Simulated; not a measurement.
# CH5FGaSi: results and run times by method

CH5FGaSi (SMILES [CH3][Ga][SiH2]F) has 9 atoms, and is taken here as neutral and with spin multiplicity 2. A run at the CCSD(T)/def2-SVP level (103 basis functions) took 16 s, on 2 threads of an Intel Xeon 6975P-C (Granite Rapids). Every run below took under a minute.

Neighbour distances include: Ga–Si 2.47 Å, Ga–C 2.01 Å, Si–F 1.63 Å, Si–H 1.49 Å. Single points, computed with an electronic-structure code. Settings: unrestricted. Each one ran with 2 threads of an Intel Xeon 6975P-C (Granite Rapids).
- PBE0 (def2-TZVPD, 219 functions; also forces): 7.2 s; energy −2354.87501 hartree, dipole 1.79 D
- MP2 (def2-TZVPP, 222 functions; 16 frozen orbitals): 6.3 s; energy −2353.26056 hartree, correlation energy −0.75488 hartree
- CCSD(T) (def2-SVP, 103 functions; 16 frozen orbitals): 16 s; energy −2352.64378 hartree, correlation energy −0.66921 hartree

No ratio to PBE0/def2-TZVPD is drawn for MP2/def2-TZVPP or CCSD(T)/def2-SVP, since the runs differ in settings.

The CCSD(T)/def2-SVP run was launched with `dft run input.yaml --threads 2 --pin off --max-ram 4350MiB --events-out events.jsonl --progress --plain --runs-dir runs`.

Times are wall-clock times, each measured once on a shared host, where other jobs can slow it. The times of the program are those of a development build of December 2026. Unless noted, its times include a search for a lower state from other starts. Results belong to these settings; their convergence is not shown here.
